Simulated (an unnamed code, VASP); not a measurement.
# CuBr at 2 levels of theory: results, times and hardware

The system is a crystal of composition CuBr. A run at the r²SCAN+SOC level (2 atoms, 8×8×8 k mesh) took 4.5 min in VASP, with 1 MPI rank on an Intel Xeon Platinum 8559C (Emerald Rapids).

Starting cell: 2 atoms, space group Fm-3m, edges of 3.824 Å, angles of 60°, 19.76 Å³ per atom. Relaxation of cell and atoms, run with the unnamed code. Settings: plane waves to 420 eV with PAW; an 18×18×18 k mesh; no spin polarisation; PBE. Result: relaxed volume 19.73 Å³/atom, no gap.

Another cell: 2 atoms, space group Fm-3m, edges of 3.875 Å, angles of 60°, 20.57 Å³ per atom. Single point with populations, run with VASP 6.6.1. Settings: plane waves to 660 eV with PAW (Br, Cu); an 8×8×8 k mesh; noncollinear spin. r²SCAN+SOC took 4.5 min with 1 MPI rank on an Intel Xeon Platinum 8559C (Emerald Rapids). Result: pressure −3.6 GPa.

The time of r²SCAN+SOC includes a first step with PBE, which took 50 s.

Each step of the r²SCAN+SOC run was launched with `mpirun -np 1 vasp_ncl > vasp.out`.

Times are wall-clock times, each measured once on a shared host, where other jobs can slow it. The results hold for the settings shown, and need not be converged.
